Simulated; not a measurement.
B3N4H6Cl at 4 levels of theory: results, times and hardware

B3N4H6Cl (SMILES NB1NBNB(Cl)N1) has 14 atoms, and is taken here as neutral and with spin multiplicity 1. A run at the CCSD(T)/def2-SVP level (146 basis functions) took 3.3 min, on 2 threads of an AMD EPYC (Zen 3). Every run below took under five minutes.

Neighbour distances: B–Cl 1.80 Å, B–N 1.42 to 1.45 Å, N–H 1.01 Å, B–H 1.21 Å. Single points, run with an electronic-structure code. Each one ran with 2 threads of an AMD EPYC (Zen 3).

Method   Basis                       Energy (hartree)  Correlation energy (hartree)  HOMO–LUMO gap (eV)  Dipole (D)  Wall time  Notes
PBE0     def2-SVPD (215 functions)   −756.89670        –                             7.32                3.20        35 s       also forces
MP2      def2-TZVPP (343 functions)  −756.63632        −1.29325                      –                   –           91 s       12 frozen orbitals
CCSD(T)  def2-SVP (146 functions)    −755.97267        −1.11775                      –                   –           3.3 min    12 frozen orbitals

No ratio to PBE0/def2-SVPD is drawn for MP2/def2-TZVPP or CCSD(T)/def2-SVP, since the runs differ in settings.

Another geometry was used too. Neighbour distances: B–Cl 1.75 Å, B–N 1.40 to 1.44 Å, N–H 1.00 to 1.01 Å, B–H 1.17 Å. Single point, run with an electronic-structure code. Settings: def2-SVP (146 functions); no search from other starts. r²SCAN-D4 took 7.5 s on 2 threads of an AMD EPYC (Zen 3). Result: energy −757.16850 hartree, HOMO–LUMO gap 6.24 eV.

The CCSD(T)/def2-SVP run was launched with:
    dft run input.yaml --threads 2 --pin off --max-ram 5220MiB --events-out events.jsonl --progress --plain --runs-dir runs

Times are wall-clock times, each measured once on a shared host, where other jobs can slow it. The program was a development build of December 2026, and later builds may differ in speed. Unless noted, its times include a search for a lower state from other starts. The results hold for the settings shown, and need not be converged.
